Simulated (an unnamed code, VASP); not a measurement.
SiC at 2 levels of theory: results, times and hardware

The system is a periodic cell of composition SiC. A run at the HSE06 level (64 atoms, 1×1×1 k mesh) took 2.9 min in VASP, on one NVIDIA H100 GPU and 1 MPI rank on an AMD EPYC 7R13 (Zen 3).

Cell: 64 atoms, space group F-43m, edges of 8.714 Å, angles of 90°, 10.34 Å³ per atom. Single point with forces and stress, run with VASP 6.6.1. Settings: plane waves to 520 eV with PAW (C, Si); a 1×1×1 k mesh; no spin polarisation. HSE06 (PRECFOCK = Fast) took 2.9 min on one NVIDIA H100 GPU and 1 MPI rank on an AMD EPYC 7R13 (Zen 3). Result: gap 2.24 eV, pressure −1.6 GPa, largest force 0.023 eV/Å.

The time of HSE06 includes a first step with PBE, which took 41 s.

The cell is the same as above. Single point with forces, populations and analysis of states, computed with the unnamed code. Settings: plane waves to 500 eV with PAW; a 1×1×1 k mesh; no spin polarisation; r²SCAN. Result: gap 1.66 eV, largest force 0.023 eV/Å.

Each step of the HSE06 run was launched with:
    mpirun -np 1 vasp_gam > vasp.out

Each time is the wall time of a single run on a shared host, where other jobs can slow it. Other jobs may have used the GPU too. Gaps are read on the k mesh, which can miss the band edges. The 1×1×1 mesh is coarse, and a denser one would cost more. The results hold for the settings shown, and need not be converged.
